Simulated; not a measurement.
# How long does PBE0 take for C2H8BO?

C2H8BO (SMILES CB(C)[OH2+]) has 12 atoms, and is taken here with a charge of +1 and with spin multiplicity 3, which need not be its ground state. A run at the PBE0/def2-TZVPD level (223 basis functions) took 8.7 s, on 2 threads of an Arm Neoverse V2. Every run below took under ten seconds.

Neighbour distances: B–O 1.50 Å, B–C 1.53 Å, O–H 0.98 Å, C–H 1.10 Å. Single point, run with an electronic-structure code. Settings: def2-TZVPD (223 functions); unrestricted. PBE0 took 8.7 s on 2 threads of an Arm Neoverse V2. Result: energy −180.47728 hartree.

Another geometry was used too. Neighbour distances: B–O 1.43 Å, B–C 1.55 Å, O–H 0.97 Å, C–H 1.09 Å. Single point, run with an electronic-structure code. Settings: def2-SVP (96 functions); unrestricted; no search from other starts. r²SCAN-D4 took 2.5 s on 2 threads of an Arm Neoverse V2. Result: energy −180.38999 hartree.

The PBE0/def2-TZVPD run was launched with `dft run input.yaml --threads 2 --pin off --max-ram 4350MiB --events-out events.jsonl --progress --plain --runs-dir runs`.

Times are wall-clock times, each measured once on a host shared with other jobs, which makes it rough. The program was a development build of December 2026, and later builds may differ in speed. Unless noted, its times include a search for a lower state from other starts. The results hold for the settings shown, and need not be converged.
